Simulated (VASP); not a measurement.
# What PBE and r²SCAN cost for Hg

The system is a crystal of composition Hg. A relaxation of cell and atoms at the r²SCAN level (3 atoms, 4×4×6 k mesh) needed 6.1 min in VASP, with 1 MPI rank on an Intel Xeon Platinum 8481C (Sapphire Rapids).

Starting cell: 3 atoms, space group P6/mmm, edges of 5.467, 5.467 and 3.185 Å, angles of 90°, 90° and 120°, 27.48 Å³ per atom. Relaxations of cell and atoms, computed with VASP 6.6.1. Settings: plane waves to 600 eV with PAW (Hg); no spin polarisation.
- PBE (9×9×14 mesh): 15 min with 1 MPI rank on an Intel Xeon Platinum 8259CL (Cascade Lake); relaxed volume 30.01 Å³/atom, no gap
- r²SCAN (4×4×6 mesh): 6.1 min with 1 MPI rank on an Intel Xeon Platinum 8481C (Sapphire Rapids); relaxed volume 27.37 Å³/atom, no gap

No ratio is drawn from the two times, since the runs differ in hardware and settings. The time of r²SCAN includes a first step with PBE, which took 21 s.

Each step of the r²SCAN run was launched with `mpirun -np 1 vasp_std > vasp.out`.

Times are wall-clock times, each measured once on a host shared with other jobs, which makes it rough. Results belong to these settings; their convergence is not shown here.
